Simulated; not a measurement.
# NaBH2O2 at 2 levels of theory: results, times and hardware

NaBH2O2 (SMILES O[B]1[OH+][Na-]1) has 6 atoms, and is taken here as neutral and with spin multiplicity 1. A run at the r²SCAN-D4/def2-SVP level (67 basis functions) took 3.0 s, on 1 thread of an Intel Xeon at 2.5 GHz (Skylake/Cascade Lake).

Neighbour distances: Na–O 2.41 Å, Na–B 2.21 Å, B–O 1.37 to 1.41 Å, O–H 0.97 to 0.98 Å. Single points, run with an electronic-structure code. Each run used 1 thread of an Intel Xeon at 2.5 GHz (Skylake/Cascade Lake).

| Method | Basis | Energy (hartree) | Wall time | Notes |
| --- | --- | --- | --- | --- |
| r²SCAN-D4 | def2-SVP (67 functions) | −338.52467 | 3.0 s | no search from other starts |
| HF | STO-3G (26 functions) | −333.06336 | 0.35 s |  |

No ratio is drawn from the two times, since the runs differ in settings.

The r²SCAN-D4/def2-SVP run was launched with `dft run input.yaml --threads 1 --pin off --max-ram 2610MiB --events-out events.jsonl --progress --plain --runs-dir runs`.

Times are wall-clock times, each measured once on a host shared with other jobs, which makes it rough. The program was a development build of December 2026, and later builds may differ in speed. Unless noted, its times include a search for a lower state from other starts. The results hold for the settings shown, and need not be converged.
